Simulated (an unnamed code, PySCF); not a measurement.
SiHSF3: results and run times by method

SiHSF3 has 6 atoms, and is taken here as neutral and with spin multiplicity 1. A run at the CCSD(T)/def2-TZVPP level (191 basis functions) took 51 s in the unnamed code, on 4 threads of an Arm Neoverse V1.

Neighbour distances: Si–S 2.09 Å, Si–F 1.57 Å, S–H 1.35 Å. The geometry need not be a minimum. Single points, computed with the unnamed code. Each run used 4 threads of an Arm Neoverse V1.

Method     Basis                       Energy (hartree)  Correlation energy (hartree)  HOMO–LUMO gap (eV)  Wall time  Notes
LDA        def2-TZVPP (191 functions)  −983.79843        –                             –                   0.70 s
PBE-D4     def2-TZVPP (191 functions)  −987.61849        –                             –                   1.1 s
B97M-V     def2-TZVPP (191 functions)  −987.93881        –                             –                   5.5 s
r²SCAN-D4  def2-TZVPP (191 functions)  −988.05140        –                             –                   2.8 s
HF         STO-3G (34 functions)       −973.56069        –                             –                   0.10 s
B3LYP-D4   def2-TZVPP (191 functions)  −988.26332        –                             –                   1.8 s
PBE0-D4    def2-TZVPP (191 functions)  −987.67810        –                             8.42                1.6 s
ωB97M-V    def2-TZVPP (191 functions)  −988.11632        –                             –                   5.5 s
B2PLYP     def2-TZVPP (191 functions)  −987.82471        –                             –                   2.9 s      13 frozen orbitals
MP2        def2-QZVPP (341 functions)  −986.94569        −1.13130                      –                   8.5 s      13 frozen orbitals
RPA@PBE    def2-TZVPP (191 functions)  −987.28808        −1.57642                      –                   2.7 s      13 frozen orbitals
CCSD(T)    def2-TZVPP (191 functions)  −986.86391        −1.08524                      –                   51 s       13 frozen orbitals

With matching settings and hardware, B2PLYP/def2-TZVPP took about 2.5 times as long as PBE-D4/def2-TZVPP, RPA@PBE/def2-TZVPP about 2.3 times and CCSD(T)/def2-TZVPP about 44 times. No ratio to PBE-D4/def2-TZVPP is drawn for MP2/def2-QZVPP, since the runs differ in settings.

Neighbour distances: Si–S 2.09 Å, Si–F 1.57 Å, S–H 1.35 Å. Single points, run with PySCF 2.14.0. Settings: def2-TZVPP (191 functions); density fitting. Each one ran with 2 threads of an AMD EPYC 7R43 (Zen 3).

Method     Energy (hartree)  Correlation energy (hartree)  HOMO–LUMO gap (eV)  Dipole (D)  Notes
PBE-D4     −987.61858        –                             6.13                1.50
r²SCAN-D4  −988.05147        –                             6.80                1.52
PBE0-D4    −987.67813        –                             8.42                1.59
B2PLYP     −987.82465        –                             –                   –           13 frozen orbitals
MP2        −986.81048        −1.03199                      –                   –           13 frozen orbitals
CCSD(T)    −986.86468        −1.08618                      –                   –           13 frozen orbitals

MP2 gives 95 % of the correlation energy of CCSD(T).

Neighbour distances at the start: Si–S 2.10 Å, Si–F 1.57 Å, S–H 1.35 Å. Geometry optimisation, run with the unnamed code. Settings: def2-TZVP (173 functions). PBE0-D4 took 8.0 s on one NVIDIA H100 GPU and 4 threads of an AMD EPYC 7R13 (Zen 3). Result: energy −987.67723 hartree, dipole 1.59 D.

Neighbour distances: Si–S 2.09 Å, Si–F 1.57 Å, S–H 1.35 Å. The geometry need not be a minimum. Single points, run with the unnamed code. Settings: def2-TZVPP (191 functions).

Method   Energy (hartree)  Correlation energy (hartree)  Wall time  Hardware                                            Notes
PBE-D4   −987.61849        –                             1.1 s      4 threads, AMD EPYC 7R13 (Zen 3)
CCSD(T)  −986.86391        −1.08524                      1.8 s      1 × NVIDIA H100 + 4 threads, AMD EPYC 7R13 (Zen 3)  13 frozen orbitals

No cost ratio is given, since the runs differ in hardware.

The CCSD(T)/def2-TZVPP (unnamed code, CPU) run was launched with:
    dft run in.yaml --threads 4 --pin off --events-out ev --progress --plain --max-ram 9574MiB

Times are wall-clock times, each measured once on a host shared with other jobs, which makes it rough. Other jobs may have used the GPU too. The unnamed code was a development build of December 2026, and later builds may differ in speed. Unless noted, its times include a search for a lower state from other starts. The results hold for the settings shown, and need not be converged.
